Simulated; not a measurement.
The cost of calculations on C6H18Cl2Si3

C6H18Cl2Si3 has 29 atoms, and is taken here with a charge of +1 and with spin multiplicity 2. A run at the PBE0-D4/def2-SVP level (264 basis functions) took 24 s, on 4 threads of an Arm Neoverse V1.

Neighbour distances: Si–Cl 2.11 Å, Si–Si 2.34 Å, Si–C 1.88 Å, C–H 1.10 Å. Single points, computed with an electronic-structure code. Settings: unrestricted; no search from other starts. Each one ran with 4 threads of an Arm Neoverse V1.

Method   Basis                     Energy (hartree)  Wall time  Notes
PBE-D4   def2-SVP (264 functions)  −2026.36986       14 s       started from an earlier run
PBE0-D4  def2-SVP (264 functions)  −2026.57876       24 s
ωB97X    cc-pVDZ (264 functions)   −2028.15826       67 s       also forces

No ratio to PBE-D4/def2-SVP is drawn for PBE0-D4/def2-SVP or ωB97X/cc-pVDZ, since the runs differ in settings.

The PBE0-D4/def2-SVP run was launched with:
    dft run in.yaml --threads 4 --pin off --events-out ev --progress --plain --max-ram 6963MiB

Times are wall-clock times, each measured once on a shared host, where other jobs can slow it. The times of the program are those of a development build of December 2026. Results belong to these settings; their convergence is not shown here.
